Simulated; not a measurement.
# B2H4F2: results and run times by method

B2H4F2 has 8 atoms, and is taken here with a charge of −1 and with spin multiplicity 2. A run at the MP2/def2-TZVP level (148 basis functions) took 3.9 s, on 1 thread of an Arm Neoverse V1. Every run below took under a minute.

Neighbour distances: B–F 1.39 to 1.59 Å, B–H 1.22 to 1.23 Å. Single points, run with an electronic-structure code. Settings: def2-TZVP (148 functions); unrestricted. Each run used 1 thread of an Arm Neoverse V1.
- PBE: 5.7 s; energy −251.67491 hartree
- HF: 2.4 s; energy −250.73219 hartree
- B3LYP: 6.6 s; energy −251.98179 hartree
- ωB97M-V: 22 s; energy −251.87135 hartree
- MP2 (4 frozen orbitals): 3.9 s; energy −251.45948 hartree, correlation energy −0.72729 hartree

No ratio to PBE is drawn for B3LYP, ωB97M-V or MP2, because of searches for a lower state.

The MP2 run was launched with `dft run run.yaml --threads 1 --pin off --max-ram 3480MiB --events-out events.jsonl --progress --plain --runs-dir runs`.

Times are wall-clock times, each measured once on a host shared with other jobs, which makes it rough. The program was a development build of December 2026, and later builds may differ in speed. Unless noted, its times include a search for a lower state from other starts. Results belong to these settings; their convergence is not shown here.
